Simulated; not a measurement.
Timings for C4H7Al: HF and r²SCAN

C4H7Al (SMILES CC#C[CH2][AlH2]) has 12 atoms, and is taken here as neutral and with spin multiplicity 1. A run at the r²SCAN-D4/def2-SVP level (109 basis functions) took 1.8 s, on 2 threads of an Arm Neoverse V2. Every run below took under ten seconds.

Neighbour distances: Al–C 2.01 Å, C–C 1.20 to 1.46 Å, Al–H 1.55 Å, C–H 1.09 to 1.10 Å. Single points, run with an electronic-structure code. Hardware for each run: 2 threads of an Arm Neoverse V2.

Method     Basis                     Energy (hartree)  Wall time  Notes
r²SCAN-D4  def2-SVP (109 functions)  −398.65921        1.8 s      no search from other starts
HF         STO-3G (36 functions)     −392.62635        0.12 s

No ratio is drawn from the two times, since the runs differ in settings.

The r²SCAN-D4/def2-SVP run was launched with:
    dft run input.yaml --threads 2 --pin off --max-ram 4350MiB --events-out events.jsonl --progress --plain --runs-dir runs

Each time is the wall time of a single run on a host shared with other jobs, which makes it rough. The times of the program are those of a development build of December 2026. Unless noted, its times include a search for a lower state from other starts. The results hold for the settings shown, and need not be converged.
